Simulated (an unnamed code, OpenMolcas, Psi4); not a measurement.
# CH2BNS at 15 levels of theory: results, times and hardware

CH2BNS has 6 atoms, and is taken here as neutral and with spin multiplicity 1. A run at the CCSD(T)/def2-TZVPP level (163 basis functions) finished in 13 s in the unnamed code, on 4 threads of an Arm Neoverse V2, building on an earlier run.

Neighbour distances: C–S 1.57 Å, C–N 1.19 Å, B–N 1.40 Å, B–H 1.19 Å. Single points, run with the unnamed code. Settings: no search from other starts; started from an earlier run. Hardware for each run: 4 threads of an Arm Neoverse V2.

| Method | Basis | Energy (hartree) | Correlation energy (hartree) | HOMO–LUMO gap (eV) | Dipole (D) | Wall time | Notes |
| --- | --- | --- | --- | --- | --- | --- | --- |
| LDA | def2-TZVP (142 functions) | −514.71688 | – | 2.89 | – | 0.45 s |  |
| PBE-D4 | def2-TZVP (142 functions) | −516.85115 | – | 3.01 | 0.48 | 0.95 s | also forces |
| r²SCAN-D4 | def2-TZVP (142 functions) | −517.07426 | – | 3.49 | – | 1.6 s |  |
| B3LYP-D4 | def2-TZVP (142 functions) | −517.20230 | – | 4.59 | – | 1.0 s |  |
| HSE06-D4 | def2-TZVP (142 functions) | −516.86985 | – | 4.23 | – | 1.0 s |  |
| PBE0-D4 | def2-TZVP (142 functions) | −516.88356 | – | 5.00 | – | 0.90 s |  |
| MP2 | def2-TZVP (142 functions) | −516.36725 | −0.60161 | – | – | 0.70 s | 8 frozen orbitals |
| RPA@PBE | def2-TZVP (142 functions) | −516.69820 | −0.97974 | – | – | 1.4 s | 8 frozen orbitals |
| CCSD(T) | def2-TZVPP (163 functions) | −516.43039 | −0.66435 | – | – | 13 s | 8 frozen orbitals |

No ratio to PBE-D4/def2-TZVP is drawn for the higher levels, since the runs differ in settings.

Another geometry was used too. Neighbour distances: C–S 1.55 Å, C–N 1.19 Å, B–N 1.38 Å, B–H 1.17 Å. Single points, run with Psi4 1.11. Settings: 6-311+G** (108 functions). Hardware for each run: 1 thread of an Intel Xeon 6975P-C (Granite Rapids).

| Method | Energy (hartree) | HOMO–LUMO gap (eV) | Dipole (D) | Notes |
| --- | --- | --- | --- | --- |
| ωB97M-V | −517.07892 | 8.99 | 0.72 |  |
| B2PLYP | −516.89384 | – | – | 8 frozen orbitals |

The geometry is the same as just above. Single points, computed with OpenMolcas 26.06. Hardware for each run: 1 thread of an Arm Neoverse V1.

| Method | Basis | Energy (hartree) | Correlation energy (hartree) | HOMO–LUMO gap (eV) | Dipole (D) | Notes |
| --- | --- | --- | --- | --- | --- | --- |
| BLYP | def2-SVP (70 functions) | −516.86233 | – | 3.08 | 0.09 | also forces |
| HF | def2-SVP (70 functions) | −515.49053 | – | 11.22 | 1.14 | also forces |
| B3LYP | def2-SVP (70 functions) | −516.92135 | – | 4.67 | 0.35 | also forces |
| CCSD | 3-21G (44 functions) | −513.39674 | −0.31880 | – | – | 8 frozen orbitals |

With matching settings and hardware, B3LYP/def2-SVP took about as long as BLYP/def2-SVP. No ratio to BLYP/def2-SVP is drawn for CCSD/3-21G, since the runs differ in settings.

The CCSD(T)/def2-TZVPP run was launched with `dft run in.yaml --threads 4 --pin off --events-out ev --progress --plain --max-ram 3916MiB`.

Times are wall-clock times, each measured once on a host shared with other jobs, which makes it rough. The unnamed code was a development build of December 2026, and later builds may differ in speed. The results hold for the settings shown, and need not be converged.
